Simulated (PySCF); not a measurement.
# Timings for C5H9BO2: PBE0 and B3LYP

C5H9BO2 (SMILES CC1CC1=CB(O)O) has 17 atoms, and is taken here as neutral and with spin multiplicity 1. An NMR calculation at the B3LYP/pcSseg-1 level (181 basis functions) took 43 s in PySCF, on 1 thread of an Arm Neoverse N1. Every run below took under a minute.

Neighbour distances include: B–O 1.36 to 1.37 Å, C–C 1.33 to 1.53 Å, B–C 1.56 Å, O–H 0.96 Å. NMR calculations, computed with PySCF 2.14.0 (with in-house routines). Settings: pcSseg-1 (181 functions); density fitting. Each run used 1 thread of an Arm Neoverse N1.

| Method | Mean C shielding (ppm) | Mean H shielding (ppm) | HOMO–LUMO gap (eV) | Wall time | Notes |
| --- | --- | --- | --- | --- | --- |
| B3LYP | 112.9 | 29.20 | 6.41 | 43 s |  |
| PBE0 | 118.8 | 28.87 | 6.86 | 44 s | continuum solvent, chloroform |

No ratio is drawn from the two times, since the runs differ in settings.

Times are wall-clock times, each measured once on a shared host, where other jobs can slow it. The results hold for the settings shown, and need not be converged.
